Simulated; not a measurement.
What HF and r²SCAN cost for C4H2Mg

C4H2Mg has 7 atoms, and is taken here as neutral and with spin multiplicity 1. A run at the r²SCAN-D4/def2-SVP level (84 basis functions) took 2.9 s, on 1 thread of an Intel Xeon 6975P-C (Granite Rapids). Every run below took under ten seconds.

Neighbour distances: Mg–C 2.05 Å, C–C 1.28 to 1.30 Å, C–H 1.08 Å. Single points, run with an electronic-structure code. Each one ran with 1 thread of an Intel Xeon 6975P-C (Granite Rapids).

Method     Basis                    Energy (hartree)  Wall time  Notes
r²SCAN-D4  def2-SVP (84 functions)  −353.21751        2.9 s      no search from other starts
HF         STO-3G (31 functions)    −347.59579        0.22 s

No ratio is drawn from the two times, since the runs differ in settings.

The r²SCAN-D4/def2-SVP run was launched with:
    dft run input.yaml --threads 1 --pin off --max-ram 2610MiB --events-out events.jsonl --progress --plain --runs-dir runs

Each time is the wall time of a single run on a host shared with other jobs, which makes it rough. The times of the program are those of a development build of December 2026. Unless noted, its times include a search for a lower state from other starts. Results belong to these settings; their convergence is not shown here.
